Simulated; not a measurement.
What PBE and CCSD(T) cost for CH6O2Si

CH6O2Si (SMILES C=O.O[SiH3]) has 10 atoms, and is taken here as neutral and with spin multiplicity 1. A run at the CCSD(T)/def2-TZVPPD level (267 basis functions) took 2.6 min, on 4 threads of an Arm Neoverse V2. Every run below took under five minutes.

Neighbour distances include: Si–O 1.66 Å, C–O 1.20 Å, Si–H 1.48 to 1.49 Å, O–H 0.96 Å. No bond of normal length joins CH2O and SiH4O, which come within 2.41 Å. Single points, run with an electronic-structure code. Each run used 4 threads of an Arm Neoverse V2.

Method     Basis                        Energy (hartree)  Correlation energy (hartree)  Wall time  Notes
PBE-D4     def2-TZVPPD (267 functions)  −481.38690        –                             2.0 s
revPBE-D4  def2-TZVPPD (267 functions)  −481.64755        –                             2.1 s
B97M-V     def2-TZVPPD (267 functions)  −481.63165        –                             9.0 s
r²SCAN-D4  def2-TZVPPD (267 functions)  −481.62485        –                             3.8 s
HF         STO-3G (30 functions)        −474.11556        –                             0.10 s
B3LYP-D4   def2-TZVPPD (267 functions)  −481.79361        –                             2.6 s
HSE06-D4   def2-TZVPPD (267 functions)  −481.40188        –                             2.6 s
ωB97M-V    def2-TZVPPD (267 functions)  −481.65879        –                             9.0 s
B2PLYP     def2-TZVPPD (267 functions)  −481.50220        –                             6.5 s      8 frozen orbitals
MP2        def2-QZVPPD (469 functions)  −480.98088        −0.83380                      22 s       8 frozen orbitals
CCSD(T)    def2-TZVPPD (267 functions)  −480.97115        −0.84172                      2.6 min    8 frozen orbitals

On like hardware and at like settings, ωB97M-V/def2-TZVPPD took about 4.6 times as long as PBE-D4/def2-TZVPPD, B2PLYP/def2-TZVPPD about 3.3 times and CCSD(T)/def2-TZVPPD about 79 times. No ratio to PBE-D4/def2-TZVPPD is drawn for MP2/def2-QZVPPD, since the runs differ in settings.

The CCSD(T)/def2-TZVPPD run was launched with:
    dft run in.yaml --threads 4 --pin off --events-out ev --progress --plain --max-ram 9574MiB

Each time is the wall time of a single run on a shared host, where other jobs can slow it. The program was a development build of December 2026, and later builds may differ in speed. Unless noted, its times include a search for a lower state from other starts. The results hold for the settings shown, and need not be converged.
